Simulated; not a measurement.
# How long does CCSD(T) take for C4H9BO2?

C4H9BO2 (SMILES COC1BOCC1) has 16 atoms, and is taken here as neutral and with spin multiplicity 1. A run at the CCSD(T)/def2-SVP level (143 basis functions) needed 62 s, on 2 threads of an Arm Neoverse V2. Every run below took under five minutes.

Neighbour distances include: C–O 1.40 to 1.45 Å, B–O 1.35 Å, C–C 1.53 Å, B–C 1.60 Å. Single points, computed with an electronic-structure code. Each run used 2 threads of an Arm Neoverse V2.

| Method | Basis | Energy (hartree) | Correlation energy (hartree) | Wall time | Notes |
| --- | --- | --- | --- | --- | --- |
| MP2 | def2-TZVPP (343 functions) | −332.51344 | −1.24467 | 17 s | 7 frozen orbitals |
| CCSD(T) | def2-SVP (143 functions) | −331.98949 | −1.09992 | 62 s | 7 frozen orbitals |

No ratio is drawn from the two times, since the runs differ in settings.

The CCSD(T)/def2-SVP run was launched with `dft run input.yaml --threads 2 --pin off --max-ram 5220MiB --events-out events.jsonl --progress --plain --runs-dir runs`.

Each time is the wall time of a single run on a shared host, where other jobs can slow it. The times of the program are those of a development build of December 2026. Unless noted, its times include a search for a lower state from other starts. The results hold for the settings shown, and need not be converged.
